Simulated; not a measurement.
# How long does CCSD(T) take for C3H6BCl2N?

C3H6BCl2N (SMILES Cl[B-]1(Cl)CCC=[NH+]1) has 13 atoms, and is taken here as neutral and with spin multiplicity 1. A run at the CCSD(T)/def2-SVP level (136 basis functions) finished in 28 s, on 2 threads of an Intel Xeon at 2.7 GHz.

Neighbour distances include: B–Cl 1.86 to 1.87 Å, C–N 1.28 Å, C–C 1.49 to 1.55 Å, B–N 1.60 Å. Single points, computed with an electronic-structure code. Each run used 2 threads of an Intel Xeon at 2.7 GHz.

| Method | Basis | Energy (hartree) | Correlation energy (hartree) | HOMO–LUMO gap (eV) | Dipole (D) | Wall time | Notes |
| --- | --- | --- | --- | --- | --- | --- | --- |
| PBE0 | def2-SVPD (202 functions) | −1117.10200 | – | 5.46 | 7.16 | 11 s | also forces |
| MP2 | def2-TZVPP (323 functions) | −1116.61813 | −1.18571 | – | – | 17 s | 15 frozen orbitals |
| CCSD(T) | def2-SVP (136 functions) | −1115.93008 | −1.02375 | – | – | 28 s | 15 frozen orbitals |

No ratio to PBE0/def2-SVPD is drawn for MP2/def2-TZVPP or CCSD(T)/def2-SVP, since the runs differ in settings.

Another geometry was used too. Neighbour distances include: B–Cl 1.83 to 1.84 Å, C–N 1.27 Å, C–C 1.47 to 1.54 Å, B–N 1.57 Å. Single point, computed with an electronic-structure code. Settings: def2-SVP (136 functions); no search from other starts. r²SCAN-D4 took 2.8 s on 2 threads of an Intel Xeon at 2.7 GHz. Result: energy −1117.43815 hartree.

The CCSD(T)/def2-SVP run was launched with `dft run input.yaml --threads 2 --pin off --max-ram 5220MiB --events-out events.jsonl --progress --plain --runs-dir runs`.

Times are wall-clock times, each measured once on a shared host, where other jobs can slow it. The times of the program are those of a development build of December 2026. Unless noted, its times include a search for a lower state from other starts. Results belong to these settings; their convergence is not shown here.
